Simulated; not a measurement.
# KAgBr2 at 2 levels of theory: results, times and hardware

The system is a crystal of composition KAgBr2. A run at the r²SCAN level (4 atoms, 6×6×4 k mesh) needed 13 s, on 1 thread of an Intel Xeon 6975P-C (Granite Rapids), building on an earlier run. Every run below took under a minute.

Cell: 4 atoms, space group P3m1, edges of 4.742, 4.742 and 8.093 Å, angles of 90°, 90° and 120°, 39.41 Å³ per atom. Single points with analysis of states, run with an electronic-structure code. Settings: a 6×6×4 k mesh; no spin polarisation; started from an earlier run. Each one ran with 1 thread of an Intel Xeon 6975P-C (Granite Rapids).
- PBE (plane waves to 420 eV with PAW): 7.6 s; gap 1.96 eV
- r²SCAN (plane waves to 500 eV with PAW): 13 s; gap 2.42 eV

No ratio is drawn from the two times, since the runs differ in settings.

The r²SCAN run was launched with `dft run input.yaml --threads 1 --pin off --max-ram 2560MiB --backend cpu --events-out ev --progress --plain --runs-dir out`.

Times are wall-clock times, each measured once on a shared host, where other jobs can slow it. The times of the program are those of a development build of December 2026. Gaps are read on the k mesh, which can miss the band edges. The results hold for the settings shown, and need not be converged.
